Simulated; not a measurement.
YF3: results and run times by method

The system is a crystal of composition YF3. A run at the HSE06 level (16 atoms, 2×2×4 k mesh) finished in 37 s, on one NVIDIA H100 GPU and 2 threads of an AMD EPYC 7R13 (Zen 3). Every run below took under five minutes.

Cell: 16 atoms, space group Pnma, edges of 6.377, 6.862 and 4.375 Å, angles of 90°, 11.97 Å³ per atom. Single points with forces, stress and bands on a path, run with an electronic-structure code. Settings: no spin polarisation. Hardware for each run: one NVIDIA H100 GPU and 2 threads of an AMD EPYC 7R13 (Zen 3).

Method  Basis        k mesh  Gap (eV)  Pressure (GPa)  Largest force (eV/Å)  Wall time  Notes
PBE     PAW, 420 eV  4×4×6   7.90      3.9             0.015                 11 s
r²SCAN  PAW, 500 eV  4×4×6   8.68      0.0             0.003                 4.3 s      also fields on a grid
HSE06   PAW, 420 eV  2×2×4   10.26     0.5             0.048                 37 s
PBE0    PAW, 420 eV  2×2×4   11.03     0.4             0.046                 46 s       also fields on a grid

No ratio to PBE is drawn for r²SCAN, HSE06 or PBE0, since the runs differ in settings.

Starting cell: 16 atoms, space group Pnma, edges of 6.189, 6.926 and 4.828 Å, angles of 90°, 12.94 Å³ per atom. Relaxations of cell and atoms, computed with an electronic-structure code. Settings: a 4×4×6 k mesh; no spin polarisation. Hardware for each run: 4 threads of an AMD EPYC 7R43 (Zen 3).

Method      Basis        Relaxed volume (Å³/atom)  Gap (eV)  Wall time  Notes
PBE-D3(BJ)  PAW, 420 eV  12.38                     7.75      3.1 min    also fields on a grid
r²SCAN      PAW, 500 eV  11.97                     8.68      3.0 min

No cost ratio is given, since the runs differ in settings.

The r²SCAN (relaxation) run was launched with:
    dft run input.yaml --threads 4 --pin off --max-ram 10240MiB --backend cpu --events-out ev --progress --plain --runs-dir out

Each time is the wall time of a single run on a host shared with other jobs, which makes it rough. Other jobs may have used the GPU too. The program was a development build of December 2026, and later builds may differ in speed. Gaps are read on the k mesh, which can miss the band edges. The results hold for the settings shown, and need not be converged.
